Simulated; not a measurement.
C5H9ClOS: results and run times by method

C5H9ClOS (SMILES CC(Cl)=C(C)S(C)=O) has 17 atoms, and is taken here as neutral and with spin multiplicity 1. A run at the r²SCAN-D4/def2-SVP level (165 basis functions) needed 2.5 s, on 4 threads of an Arm Neoverse V2. Every run below took under ten seconds.

Neighbour distances include: S–O 1.46 Å, C–Cl 1.75 Å, C–S 1.84 to 1.85 Å, C–C 1.32 to 1.49 Å. Single points, run with an electronic-structure code. Each run used 4 threads of an Arm Neoverse V2.

Method     Basis                     Energy (hartree)  Wall time  Notes
r²SCAN-D4  def2-SVP (165 functions)  −1128.81974       2.5 s      no search from other starts
HF         STO-3G (57 functions)     −1113.66931       0.24 s

No cost ratio is given, since the runs differ in settings.

The r²SCAN-D4/def2-SVP run was launched with:
    dft run input.yaml --threads 4 --pin off --max-ram 7830MiB --events-out events.jsonl --progress --plain --runs-dir runs

Each time is the wall time of a single run on a shared host, where other jobs can slow it. The program was a development build of December 2026, and later builds may differ in speed. Unless noted, its times include a search for a lower state from other starts. Results belong to these settings; their convergence is not shown here.
